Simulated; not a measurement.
# The cost of calculations on Ga46Bi2O72

The system is a supercell of composition Ga46Bi2O72. A run at the HSE06 level (120 atoms, 1×1×1 shifted k mesh) needed 56 s, on one NVIDIA GB200 GPU and 8 threads of an Arm Neoverse V2.

Cell: 120 atoms, edges of 12.277, 9.142 and 11.621 Å, angles of 90°, 103.7° and 90°, 10.56 Å³ per atom. Single point with forces, populations and analysis of states, computed with an electronic-structure code. Settings: plane waves to 420 eV with PAW; a 1×1×1 shifted k mesh; no spin polarisation; symmetry off. HSE06 took 56 s on one NVIDIA GB200 GPU and 8 threads of an Arm Neoverse V2. Result: gap 3.45 eV, largest force 0.263 eV/Å.

Starting cell: 120 atoms, edges of 12.277, 9.142 and 11.621 Å, angles of 90°, 103.7° and 90°, 10.56 Å³ per atom. Its atoms' positions may differ from those above. Relaxation of the atoms, run with an electronic-structure code. Further output: populations. Settings: plane waves to 420 eV with PAW; a 1×1×1 shifted k mesh; no spin polarisation; symmetry off. PBEsol took 8.9 s on one NVIDIA GB200 GPU and 8 threads of an Arm Neoverse V2. Result: gap 2.13 eV.

The HSE06 run was launched with `dft run in.yaml --threads 8 --pin off --max-ram 118750MiB --runs-dir r --events-out ev --progress --plain --backend cuda --devices 0, --max-vram 170GiB`.

Each time is the wall time of a single run on a shared host, where other jobs can slow it. Other jobs may have used the GPU too. The times of the program are those of a development build of December 2026. Gaps lie between the cell's highest filled and lowest empty level on the k mesh. The results hold for the settings shown, and need not be converged.
